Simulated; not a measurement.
# Mo24SbHS47: results and run times by method

The system is a supercell of composition Mo24SbHS47 with a charge of +1 per cell. A run at the HSE06 level (73 atoms, 1×1×1 shifted k mesh) needed 2.2 min, on one NVIDIA H100 GPU and 4 threads of an AMD EPYC 7R13 (Zen 3), building on an earlier run.

Cell: 73 atoms, edges of 10.816, 10.816 and 12.083 Å, angles of 90°, 90° and 120°, 16.77 Å³ per atom. Single points with forces, computed with an electronic-structure code. Settings: spin-polarised; total moment held. Each one ran with one NVIDIA H100 GPU and 4 threads of an AMD EPYC 7R13 (Zen 3).
- PBE (plane waves to 420 eV with PAW (an earlier set); 2×2×2 shifted mesh; started from an earlier run; also populations, field gradients and analysis of states): 34 s; no gap, largest force 0.161 eV/Å, net moment 1.00 μB
- r²SCAN (plane waves to 500 eV with PAW (an earlier set); 1×1×1 shifted mesh): 22 s; gap 0.12 eV, largest force 0.215 eV/Å, net moment 1.00 μB
- HSE06 (plane waves to 420 eV with PAW (an earlier set); 1×1×1 shifted mesh; started from an earlier run; also populations, field gradients and analysis of states): 2.2 min; largest force 0.562 eV/Å

No ratio to PBE is drawn for r²SCAN or HSE06, since the runs differ in settings. At one k point in this cell, the results of HSE06 may be off.

Each time is the wall time of a single run on a host shared with other jobs, which makes it rough. Other jobs may have used the GPU too. The program was a development build of December 2026, and later builds may differ in speed. With spin, its times can include a search for a lower state. Gaps lie between the cell's highest filled and lowest empty level on the k mesh. The results hold for the settings shown, and need not be converged.
